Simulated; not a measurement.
# What HF and r²SCAN cost for GaSiNH3OF

GaSiNH3OF has 8 atoms, and is taken here as neutral and with spin multiplicity 1. A run at the r²SCAN-D4/def2-SVP level (107 basis functions) needed 1.0 s, on 2 threads of an Intel Xeon 6975P-C (Granite Rapids). Every run below took under ten seconds.

Neighbour distances include: Ga–F 1.90 Å, Si–O 1.63 Å, Si–N 1.61 Å, Si–H 1.46 Å. No bond of normal length joins GaF and SiNH3O, which come within 1.95 Å. Single points, computed with an electronic-structure code. Hardware for each run: 2 threads of an Intel Xeon 6975P-C (Granite Rapids).

| Method | Basis | Energy (hartree) | HOMO–LUMO gap (eV) | Wall time | Notes |
| --- | --- | --- | --- | --- | --- |
| r²SCAN-D4 | def2-SVP (107 functions) | −2445.37112 | 4.67 | 1.0 s | no search from other starts |
| HF | STO-3G (45 functions) | −2413.70756 | – | 0.76 s |  |

No cost ratio is given, since the runs differ in settings.

The r²SCAN-D4/def2-SVP run was launched with `dft run input.yaml --threads 2 --pin off --max-ram 4350MiB --events-out events.jsonl --progress --plain --runs-dir runs`.

Times are wall-clock times, each measured once on a shared host, where other jobs can slow it. The times of the program are those of a development build of December 2026. Unless noted, its times include a search for a lower state from other starts. The results hold for the settings shown, and need not be converged.
